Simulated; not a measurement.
# How long does RPA@PBE take for B6N?

B6N has 7 atoms, and is taken here as neutral and with spin multiplicity 2. A run at the RPA@PBE/def2-TZVP level (217 basis functions) needed 6.5 s, on 4 threads of an Arm Neoverse V1, building on an earlier run.

Neighbour distances: B–N 1.34 Å, B–B 1.52 to 1.90 Å. Single points, computed with an electronic-structure code. Settings: unrestricted; no search from other starts. Each run used 4 threads of an Arm Neoverse V1.

| Method | Basis | Energy (hartree) | Correlation energy (hartree) | Dipole (D) | Wall time | Notes |
| --- | --- | --- | --- | --- | --- | --- |
| PBE-D4 | def2-TZVP (217 functions) | −203.41651 | – | – | 3.6 s | started from an earlier run |
| r²SCAN-D4 | def2-TZVP (217 functions) | −203.57676 | – | 0.74 | 18 s | started from an earlier run; also forces |
| HF | 6-31G (63 functions) | −202.22051 | – | – | 0.45 s |  |
| BHLYP-D4 | def2-TZVP (217 functions) | −203.58544 | – | – | 13 s | started from an earlier run |
| PBE0-D4 | def2-TZVP (217 functions) | −203.42575 | – | – | 6.5 s | started from an earlier run |
| ωB97M-V | def2-TZVP (217 functions) | −203.61678 | – | – | 33 s | started from an earlier run |
| MP2 | def2-TZVP (217 functions) | −203.06082 | −0.68275 | – | 3.7 s | 7 frozen orbitals; started from an earlier run |
| RPA@PBE | def2-TZVP (217 functions) | −203.50511 | −1.20491 | – | 6.5 s | 7 frozen orbitals; started from an earlier run |

No ratio to PBE-D4/def2-TZVP is drawn for the higher levels, because of different settings or a start from an earlier run. ⟨S²⟩ of the unrestricted determinant reaches 1.70, against 0.75 for a pure spin state.

The RPA@PBE/def2-TZVP run was launched with `dft run in.yaml --threads 4 --pin off --events-out ev --progress --plain --max-ram 4787MiB`.

Each time is the wall time of a single run on a shared host, where other jobs can slow it. The program was a development build of December 2026, and later builds may differ in speed. Results belong to these settings; their convergence is not shown here.
